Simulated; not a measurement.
# MnCuO2 at 3 levels of theory: results, times and hardware

The system is a crystal of composition MnCuO2. A run at the HSE06 level (4 atoms, 6×6×3 k mesh) finished in 2.6 min, on 1 thread of an Intel Xeon Platinum 8488C (Sapphire Rapids). Every run below took under five minutes.

Cell: 4 atoms, space group C2/m, edges of 3.118, 3.118 and 5.898 Å, angles of 102.9°, 102.9° and 55.1°, 11.38 Å³ per atom. Single points with forces, stress, populations and field gradients, computed with an electronic-structure code. Settings: spin-polarised.
- LDA+U (plane waves to 420 eV with PAW; 13×13×6 mesh; U = 3.9 eV on Mn, 4 eV on Cu): 99 s on 1 thread of an Intel Xeon at 2.3 GHz; gap 0.22 eV, pressure −3.7 GPa, largest force 0.087 eV/Å, net moment 4.00 μB
- r²SCAN (plane waves to 500 eV with PAW; 13×13×6 mesh; also fields on a grid): 2.7 min on 1 thread of an Intel Xeon at 2.3 GHz; gap 0.15 eV, pressure 0.6 GPa, largest force 0.186 eV/Å, net moment 4.00 μB
- HSE06 (plane waves to 420 eV with PAW; 6×6×3 mesh): 2.6 min on 1 thread of an Intel Xeon Platinum 8488C (Sapphire Rapids); gap 1.94 eV, pressure 1.1 GPa, largest force 0.339 eV/Å, net moment 4.00 μB

No ratio to LDA+U is drawn for r²SCAN or HSE06, since the runs differ in hardware or settings.

The HSE06 run was launched with `dft run input.yaml --threads 1 --pin off --max-ram 3072MiB --backend cpu --events-out ev --progress --plain --runs-dir out`.

Times are wall-clock times, each measured once on a host shared with other jobs, which makes it rough. The times of the program are those of a development build of December 2026. With spin, its times can include a search for a lower state. Gaps are read on the k mesh, which can miss the band edges. The results hold for the settings shown, and need not be converged.
